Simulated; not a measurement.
# What r²SCAN and CCSD(T) cost for C6H7ClSi

C6H7ClSi (SMILES [SiH3]c1cccc(Cl)c1) has 15 atoms, and is taken here as neutral and with spin multiplicity 1. A run at the CCSD(T)/def2-SVP level (155 basis functions) needed 2.1 min, on 2 threads of an Intel Xeon at 2.5 GHz (Skylake/Cascade Lake). Every run below took under five minutes.

Neighbour distances include: C–Cl 1.74 Å, Si–C 1.88 Å, C–C 1.40 to 1.41 Å, Si–H 1.49 to 1.50 Å. Single points, run with an electronic-structure code. Hardware for each run: 2 threads of an Intel Xeon at 2.5 GHz (Skylake/Cascade Lake).
- MP2 (def2-TZVPP, 368 functions; 16 frozen orbitals): 69 s; energy −981.07550 hartree, correlation energy −1.25892 hartree
- CCSD(T) (def2-SVP, 155 functions; 16 frozen orbitals): 2.1 min; energy −980.42584 hartree, correlation energy −1.12004 hartree

No ratio is drawn from the two times, since the runs differ in settings.

Another geometry was used too. Neighbour distances include: C–Cl 1.73 Å, Si–C 1.89 Å, C–C 1.38 to 1.39 Å, Si–H 1.46 to 1.47 Å. Single point, computed with an electronic-structure code. Settings: def2-SVP (155 functions); no search from other starts. r²SCAN-D4 took 8.4 s on 2 threads of an Intel Xeon at 2.5 GHz (Skylake/Cascade Lake). Result: energy −981.94240 hartree, HOMO–LUMO gap 4.79 eV.

The CCSD(T)/def2-SVP run was launched with `dft run input.yaml --threads 2 --pin off --max-ram 5220MiB --events-out events.jsonl --progress --plain --runs-dir runs`.

Each time is the wall time of a single run on a host shared with other jobs, which makes it rough. The program was a development build of December 2026, and later builds may differ in speed. Unless noted, its times include a search for a lower state from other starts. Results belong to these settings; their convergence is not shown here.
